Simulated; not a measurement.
# C2H4F2OSi: results and run times by method

C2H4F2OSi (SMILES C=C(F)[SiH](O)F) has 10 atoms, and is taken here as neutral and with spin multiplicity 1. A run at the CCSD(T)/def2-TZVPP level (253 basis functions) needed 4.2 min, on 4 threads of an Arm Neoverse V1.

Neighbour distances include: Si–F 1.59 Å, Si–O 1.63 Å, Si–C 1.87 Å, C–F 1.35 Å. Single points, computed with an electronic-structure code. Hardware for each run: 4 threads of an Arm Neoverse V1.

| Method | Basis | Energy (hartree) | Correlation energy (hartree) | HOMO–LUMO gap (eV) | Dipole (D) | Wall time | Notes |
| --- | --- | --- | --- | --- | --- | --- | --- |
| BLYP-D4 | def2-TZVPP (253 functions) | −643.23792 | – | 5.10 | – | 2.3 s |  |
| revPBE-D4 | def2-TZVPP (253 functions) | −643.12143 | – | 5.14 | – | 2.3 s |  |
| B97M-V | def2-TZVPP (253 functions) | −643.11430 | – | 5.60 | – | 9.5 s |  |
| r²SCAN-D4 | def2-TZVPP (253 functions) | −643.09416 | – | 5.56 | 2.29 | 5.5 s | also forces |
| HSE06-D4 | def2-TZVPP (253 functions) | −642.77592 | – | 6.54 | – | 3.6 s |  |
| PBE0-D4 | def2-TZVPP (253 functions) | −642.79854 | – | 7.33 | – | 3.3 s |  |
| ωB97X-V | def2-TZVPP (253 functions) | −643.11953 | – | 11.92 | – | 8.5 s |  |
| B2PLYP | def2-TZVPP (253 functions) | −642.94340 | – | – | – | 6.5 s | 10 frozen orbitals |
| MP2 | def2-QZVPP (475 functions) | −642.29833 | −1.26584 | – | – | 25 s | 10 frozen orbitals |
| RPA@PBE | def2-TZVPP (253 functions) | −642.75056 | −1.81917 | – | – | 6.5 s | 10 frozen orbitals |
| CCSD(T) | def2-TZVPP (253 functions) | −642.24258 | −1.23584 | – | – | 4.2 min | 10 frozen orbitals |

At the same numerical settings on the same kind of machine, B2PLYP/def2-TZVPP took about 2.8 times as long as BLYP-D4/def2-TZVPP, RPA@PBE/def2-TZVPP about 2.8 times and CCSD(T)/def2-TZVPP about 110 times. No ratio to BLYP-D4/def2-TZVPP is drawn for r²SCAN-D4/def2-TZVPP or MP2/def2-QZVPP, since the runs differ in settings.

Times are wall-clock times, each measured once on a shared host, where other jobs can slow it. The program was a development build of December 2026, and later builds may differ in speed. Unless noted, its times include a search for a lower state from other starts. The results hold for the settings shown, and need not be converged.
